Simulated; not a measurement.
# How long does CCSD(T) take for C6H4ClNO2?

C6H4ClNO2 (SMILES NC1=C(Cl)C(=O)C=CC1=O) has 14 atoms, and is taken here as neutral and with spin multiplicity 1. A run at the CCSD(T)/def2-SVP level (164 basis functions) needed 3.8 min, on 2 threads of an Intel Xeon at 2.5 GHz (Skylake/Cascade Lake). Every run below took under five minutes.

Neighbour distances include: C–Cl 1.74 Å, C–O 1.22 Å, C–N 1.34 Å, C–C 1.34 to 1.51 Å. Single points, computed with an electronic-structure code. Each one ran with 2 threads of an Intel Xeon at 2.5 GHz (Skylake/Cascade Lake).

| Method | Basis | Energy (hartree) | Correlation energy (hartree) | Wall time | Notes |
| --- | --- | --- | --- | --- | --- |
| MP2 | def2-TZVPP (377 functions) | −895.13841 | −1.77126 | 90 s | 14 frozen orbitals |
| CCSD(T) | def2-SVP (164 functions) | −894.22896 | −1.52299 | 3.8 min | 14 frozen orbitals |

No ratio is drawn from the two times, since the runs differ in settings.

Another geometry was used too. Neighbour distances include: C–Cl 1.74 Å, C–O 1.21 to 1.22 Å, C–N 1.34 Å, C–C 1.33 to 1.49 Å. Single point, run with an electronic-structure code. Settings: def2-SVP (164 functions); no search from other starts. r²SCAN-D4 took 7.8 s on 2 threads of an Intel Xeon at 2.5 GHz (Skylake/Cascade Lake). Result: energy −895.70525 hartree, HOMO–LUMO gap 1.66 eV.

The CCSD(T)/def2-SVP run was launched with `dft run input.yaml --threads 2 --pin off --max-ram 5220MiB --events-out events.jsonl --progress --plain --runs-dir runs`.

Times are wall-clock times, each measured once on a host shared with other jobs, which makes it rough. The times of the program are those of a development build of December 2026. Unless noted, its times include a search for a lower state from other starts. The results hold for the settings shown, and need not be converged.
